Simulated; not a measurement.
# The cost of calculations on Cu2TlS2

The system is a crystal of composition Cu2TlS2. A relaxation of cell and atoms at the r²SCAN level (5 atoms, 8×8×8 k mesh) needed 29 s, on 2 threads of an AMD EPYC 9R45 (Zen 5).

Starting cell: 5 atoms, space group I4/mmm, edges of 7.203 Å, angles of 149.6°, 149.6° and 43.5°, 19.09 Å³ per atom. Relaxations of cell and atoms, computed with an electronic-structure code. Settings: no spin polarisation.

| Method | Basis | k mesh | Relaxed volume (Å³/atom) | Gap (eV) | Wall time | Hardware |
| --- | --- | --- | --- | --- | --- | --- |
| PBE | PAW, 420 eV | 12×12×12 | 19.82 | none | 79 s | 2 threads, Intel Xeon Platinum 8259CL (Cascade Lake) |
| r²SCAN | PAW (an earlier set), 500 eV | 8×8×8 | 19.29 | none | 29 s | 2 threads, AMD EPYC 9R45 (Zen 5) |

No ratio is drawn from the two times, since the runs differ in hardware and settings.

The r²SCAN run was launched with `dft run input.yaml --threads 2 --pin off --max-ram 5632MiB --backend cpu --events-out ev --progress --plain --runs-dir out`.

Each time is the wall time of a single run on a host shared with other jobs, which makes it rough. The times of the program are those of a development build of December 2026. The results hold for the settings shown, and need not be converged.
